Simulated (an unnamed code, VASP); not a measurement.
# How long does r²SCAN take for LuP3Te?

The system is a crystal of composition LuP3Te. A relaxation of cell and atoms at the r²SCAN+rVV10 level (10 atoms, 4×4×4 k mesh) finished in 34 s in the unnamed code, on 4 threads of an Arm Neoverse V2.

Starting cell: 10 atoms, space group Pm-3m, edges of 6.945 Å, angles of 60°, 23.69 Å³ per atom. Relaxation of cell and atoms, computed with the unnamed code. Further output: fields on a grid. Settings: plane waves to 500 eV with PAW; a 4×4×4 k mesh; no spin polarisation. r²SCAN+rVV10 took 34 s on 4 threads of an Arm Neoverse V2. Result: relaxed volume 23.86 Å³/atom, no gap.

The cell is the same as at the start above. Single point, run with VASP 6.6.1. Settings: plane waves to 600 eV with PAW (Lu, P, Te); a 4×4×4 k mesh; no spin polarisation; PBEsol. Result: no gap, pressure 0.2 GPa.

The r²SCAN+rVV10 run was launched with `dft run input.yaml --threads 4 --pin off --max-ram 4608MiB --backend cpu --events-out ev --progress --plain --runs-dir out`.

Each time is the wall time of a single run on a shared host, where other jobs can slow it. The times of the unnamed code are those of a development build of December 2026. Results belong to these settings; their convergence is not shown here.
